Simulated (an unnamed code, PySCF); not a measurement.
What r²SCAN cost for C3H4F2S

C3H4F2S (SMILES C=C(F)SCF) has 10 atoms, and is taken here as neutral and with spin multiplicity 1. A TDDFT calculation at the PBE0/def2-SVPD level (165 basis functions) finished in PySCF.

Neighbour distances: C–S 1.77 to 1.84 Å, C–F 1.35 Å, C–C 1.32 Å, C–H 1.07 to 1.09 Å. Single points, run with the unnamed code. Each run used 2 threads of an Intel Xeon.

Method     Basis                     Energy (hartree)  Wall time  Notes
r²SCAN-D4  def2-SVP (108 functions)  −714.00159        3.3 s      no search from other starts
HF         STO-3G (38 functions)     −703.74267        0.51 s

No cost ratio is given, since the runs differ in settings.

Another geometry was used too. Neighbour distances: C–S 1.77 to 1.82 Å, C–F 1.34 to 1.36 Å, C–C 1.32 Å, C–H 1.07 to 1.09 Å. TDDFT calculation with polarisability, computed with PySCF 2.14.0 (with in-house routines). Settings: def2-SVPD (165 functions); density fitting; PBE0 (6 singlets and 2 triplets). Result: lowest singlet excitation 5.55 eV, HOMO–LUMO gap 6.79 eV.

The r²SCAN-D4/def2-SVP run was launched with:
    dft run input.yaml --threads 2 --pin off --max-ram 4350MiB --events-out events.jsonl --progress --plain --runs-dir runs

Times are wall-clock times, each measured once on a host shared with other jobs, which makes it rough. The unnamed code was a development build of December 2026, and later builds may differ in speed. Unless noted, its times include a search for a lower state from other starts. The results hold for the settings shown, and need not be converged.
